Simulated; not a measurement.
# B4SiN3H9: results and run times by method

B4SiN3H9 (SMILES BB1NBN([SiH3])BN1) has 17 atoms, and is taken here as neutral and with spin multiplicity 1. A run at the r²SCAN-D4/def2-SVP level (161 basis functions) finished in 4.5 s, on 2 threads of an Arm Neoverse V2. Every run below took under ten seconds.

Neighbour distances include: Si–N 1.75 Å, B–N 1.41 to 1.43 Å, B–B 1.66 Å, Si–H 1.46 to 1.47 Å. Single points, run with an electronic-structure code. Each one ran with 2 threads of an Arm Neoverse V2.
- r²SCAN-D4 (def2-SVP, 161 functions; no search from other starts): 4.5 s; energy −558.29808 hartree, HOMO–LUMO gap 4.42 eV
- HF (STO-3G, 53 functions): 0.34 s; energy −549.87213 hartree

No ratio is drawn from the two times, since the runs differ in settings.

The r²SCAN-D4/def2-SVP run was launched with `dft run input.yaml --threads 2 --pin off --max-ram 5220MiB --events-out events.jsonl --progress --plain --runs-dir runs`.

Times are wall-clock times, each measured once on a shared host, where other jobs can slow it. The times of the program are those of a development build of December 2026. Unless noted, its times include a search for a lower state from other starts. The results hold for the settings shown, and need not be converged.
